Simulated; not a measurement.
# Timings for SiNH6Br: PBE, CCSD(T) and more

SiNH6Br has 9 atoms, and is taken here as neutral and with spin multiplicity 1. A run at the CCSD(T)/def2-TZVPP level (205 basis functions) took 82 s, on 4 threads of an Intel Xeon at 2.5 GHz. Every run below took under five minutes.

Neighbour distances include: Si–Br 2.24 Å, Si–N 1.70 Å, Si–H 1.48 Å, N–H 1.01 Å. No bond of normal length joins SiNH4Br and H2, which come within 3.06 Å. The geometry need not be a minimum. Single points, computed with an electronic-structure code. Hardware for each run: 4 threads of an Intel Xeon at 2.5 GHz.

| Method | Basis | Energy (hartree) | Correlation energy (hartree) | HOMO–LUMO gap (eV) | Wall time | Notes |
| --- | --- | --- | --- | --- | --- | --- |
| LDA | def2-TZVPP (205 functions) | −2916.86064 | – | – | 2.0 s |  |
| PBE-D4 | def2-TZVPP (205 functions) | −2921.48031 | – | – | 2.7 s |  |
| B97M-V | def2-TZVPP (205 functions) | −2921.54513 | – | – | 11 s |  |
| r²SCAN-D4 | def2-TZVPP (205 functions) | −2922.01946 | – | – | 5.5 s |  |
| HF | STO-3G (38 functions) | −2887.51202 | – | – | 0.30 s |  |
| B3LYP-D4 | def2-TZVPP (205 functions) | −2922.16159 | – | – | 3.9 s |  |
| PBE0-D4 | def2-TZVPP (205 functions) | −2921.60722 | – | 8.21 | 4.7 s |  |
| ωB97M-V | def2-TZVPP (205 functions) | −2921.88921 | – | – | 11 s |  |
| PBE-QIDH | def2-TZVPP (205 functions) | −2921.20581 | – | – | 8.6 s | 15 frozen orbitals |
| MP2 | def2-QZVPP (396 functions) | −2920.43740 | −0.99418 | – | 30 s | 15 frozen orbitals |
| RPA@PBE | def2-TZVPP (205 functions) | −2920.40652 | −1.06833 | – | 6.5 s | 15 frozen orbitals |
| CCSD(T) | def2-TZVPP (205 functions) | −2920.08787 | −0.70675 | – | 82 s | 15 frozen orbitals |

At the same numerical settings on the same kind of machine, PBE-QIDH/def2-TZVPP took about 3.2 times as long as PBE-D4/def2-TZVPP, RPA@PBE/def2-TZVPP about 2.4 times and CCSD(T)/def2-TZVPP about 30 times. No ratio to PBE-D4/def2-TZVPP is drawn for MP2/def2-QZVPP, since the runs differ in settings.

The CCSD(T)/def2-TZVPP run was launched with `dft run in.yaml --threads 4 --pin off --events-out ev --progress --plain --max-ram 9574MiB`.

Each time is the wall time of a single run on a host shared with other jobs, which makes it rough. The times of the program are those of a development build of December 2026. Unless noted, its times include a search for a lower state from other starts. The results hold for the settings shown, and need not be converged.
